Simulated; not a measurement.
# What r²SCAN0 and B3LYP cost for C4H6OSi

C4H6OSi has 12 atoms, and is taken here with a charge of +1 and with spin multiplicity 2. A run at the B3LYP-D3(BJ)/def2-TZVPP level (281 basis functions) needed 58 s, on 4 threads of an Arm Neoverse V1. Every run below took under five minutes.

Neighbour distances include: Si–C 1.87 Å, C–O 1.19 Å, C–C 1.33 to 1.51 Å, Si–H 1.48 to 1.49 Å. Single point, computed with an electronic-structure code. Settings: aug-cc-pVTZ (418 functions); restricted open-shell; scalar-relativistic. r²SCAN0-D3(BJ) took 69 s on 4 threads of an Arm Neoverse V1. Result: energy −520.86112 hartree.

Another geometry was used too. Neighbour distances include: Si–C 1.95 Å, C–O 1.22 Å, C–C 1.33 to 1.50 Å, Si–H 1.43 to 1.46 Å. The geometry need not be a minimum. Single point with forces, run with an electronic-structure code. Settings: def2-TZVPP (281 functions); unrestricted. B3LYP-D3(BJ) took 58 s on 4 threads of an Arm Neoverse V1. Result: energy −520.42762 hartree.

The B3LYP-D3(BJ)/def2-TZVPP run was launched with `dft run in.yaml --threads 4 --pin off --events-out ev --progress --plain --max-ram 10444MiB`.

Times are wall-clock times, each measured once on a shared host, where other jobs can slow it. The program was a development build of December 2026, and later builds may differ in speed. Unless noted, its times include a search for a lower state from other starts. The results hold for the settings shown, and need not be converged.
